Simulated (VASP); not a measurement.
# Timings for MoSi32: PBE, HSE06 and more

The system is a supercell of composition MoSi32 with a charge of +2 per cell. A run at the HSE06 level (33 atoms, 1×1×1 shifted k mesh) needed 4.5 min in VASP, with 1 MPI rank on an Intel Xeon (Emerald Rapids).

Cell: 33 atoms, edges of 9.474 Å, angles of 109.5°, 19.84 Å³ per atom. Single points with forces and stress, run with VASP 6.6.1. Settings: a 1×1×1 shifted k mesh; no spin polarisation; symmetry off. Each one ran with 1 MPI rank on an Intel Xeon (Emerald Rapids).
- PBE (plane waves to 400 eV with PAW (Mo_sv, Si)): 77 s; largest force 0.014 eV/Å
- r²SCAN (plane waves to 440 eV with PAW (Mo_sv, Si)): 5.8 min; largest force 0.120 eV/Å
- HSE06 (plane waves to 400 eV with PAW (Mo_sv, Si); PRECFOCK = Fast; also fields on a grid): 4.5 min; largest force 0.185 eV/Å

No ratio to PBE is drawn for r²SCAN or HSE06, since the runs differ in settings. The times of r²SCAN and HSE06 include a first step with PBE, which took 97 s and 70 s.

Each step of the HSE06 run was launched with `mpirun -np 1 vasp_std > vasp.out`.

Times are wall-clock times, each measured once on a host shared with other jobs, which makes it rough. The 1×1×1 mesh is coarse, and a denser one would cost more. Results belong to these settings; their convergence is not shown here.
